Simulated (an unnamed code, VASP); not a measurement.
LaBr3: results and run times by method

The system is a crystal of composition LaBr3. A run at the HSE06 level (4 atoms, 4×4×4 k mesh) needed 23 s in the unnamed code, on 2 threads of an Arm Neoverse V2.

Cell: 4 atoms, space group Fm-3m, edges of 5.362 Å, angles of 60°, 27.25 Å³ per atom. Single points with forces and stress, computed with the unnamed code. Settings: no spin polarisation. Each one ran with 2 threads of an Arm Neoverse V2.

Method  Basis        k mesh  Gap (eV)  Pressure (GPa)  Wall time  Notes
PBE     PAW, 420 eV  8×8×8   1.79      0.0             1.6 s
r²SCAN  PAW, 500 eV  8×8×8   2.16      −0.3            6.6 s      also populations and fields on a grid
HSE06   PAW, 420 eV  4×4×4   2.86      −0.9            23 s       also populations and fields on a grid

No ratio to PBE is drawn for r²SCAN or HSE06, since the runs differ in settings.

The cell is the same as above. Single points, computed with VASP 6.6.1. Settings: no spin polarisation.

Method  Basis                 k mesh  Gap (eV)  Pressure (GPa)  Hardware
PBE     PAW (Br, La), 500 eV  8×8×8   1.84      −0.1            1 MPI rank, Intel Xeon
r²SCAN  PAW (Br, La), 550 eV  8×8×8   2.21      −0.4            1 MPI rank, Intel Xeon
HSE06   PAW (Br, La), 400 eV  4×4×4   2.86      −1.1            1 MPI rank, AMD EPYC (Zen 5)

The HSE06 (unnamed code) run was launched with:
    dft run input.yaml --threads 2 --pin off --max-ram 2662MiB --backend cpu --events-out ev --progress --plain --runs-dir out

Each time is the wall time of a single run on a host shared with other jobs, which makes it rough. The unnamed code was a development build of December 2026, and later builds may differ in speed. Gaps are read on the k mesh, which can miss the band edges. Results belong to these settings; their convergence is not shown here.
